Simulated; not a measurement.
# The cost of calculations on CH4F2O3W

CH4F2O3W has 11 atoms, and is taken here as neutral and with spin multiplicity 1. A run at the CCSD(T)/def2-SVP level (136 basis functions) took 60 s, on 4 threads of an Arm Neoverse V1.

Neighbour distances include: W–F 1.85 to 1.97 Å, W–O 1.70 to 1.88 Å, C–O 1.42 Å, W–H 2.39 Å. Single points, run with an electronic-structure code. Settings: core potential. Each run used 4 threads of an Arm Neoverse V1.

| Method | Basis | Energy (hartree) | Correlation energy (hartree) | HOMO–LUMO gap (eV) | Dipole (D) | Wall time | Notes |
| --- | --- | --- | --- | --- | --- | --- | --- |
| BLYP-D4 | def2-TZVPP (298 functions) | −533.37635 | – | 4.76 | – | 4.1 s |  |
| revPBE-D4 | def2-TZVPP (298 functions) | −533.36694 | – | 4.79 | – | 4.1 s |  |
| B97M-V | def2-TZVPP (298 functions) | −533.27839 | – | 5.33 | – | 21 s |  |
| r²SCAN-D4 | def2-TZVPP (298 functions) | −533.25509 | – | 5.20 | 3.29 | 11 s | also forces |
| CAM-B3LYP-D4 | def2-TZVPP (298 functions) | −533.23247 | – | 9.68 | – | 7.0 s |  |
| HSE06-D4 | def2-TZVPP (298 functions) | −532.90250 | – | 6.36 | – | 7.0 s |  |
| PBE0-D4 | def2-TZVPP (298 functions) | −532.92354 | – | 7.14 | – | 6.5 s |  |
| PBE-QIDH | def2-TZVPP (298 functions) | −532.75945 | – | – | – | 14 s | 6 frozen orbitals |
| MP2 | def2-TZVPP (298 functions) | −532.35386 | −1.91358 | – | – | 8.5 s | 6 frozen orbitals |
| RPA@PBE | def2-TZVPP (298 functions) | −533.11109 | −2.79829 | – | – | 17 s | 6 frozen orbitals |
| CCSD(T) | def2-SVP (136 functions) | −531.31056 | −1.49496 | – | – | 60 s | 6 frozen orbitals |

On like hardware and at like settings, PBE-QIDH/def2-TZVPP took about 3.3 times as long as BLYP-D4/def2-TZVPP, MP2/def2-TZVPP about 2.1 times and RPA@PBE/def2-TZVPP about 4.0 times. No ratio to BLYP-D4/def2-TZVPP is drawn for r²SCAN-D4/def2-TZVPP or CCSD(T)/def2-SVP, since the runs differ in settings.

The CCSD(T)/def2-SVP run was launched with `dft run in.yaml --threads 4 --pin off --events-out ev --progress --plain --max-ram 11315MiB`.

Times are wall-clock times, each measured once on a shared host, where other jobs can slow it. The program was a development build of December 2026, and later builds may differ in speed. Unless noted, its times include a search for a lower state from other starts. Results belong to these settings; their convergence is not shown here.
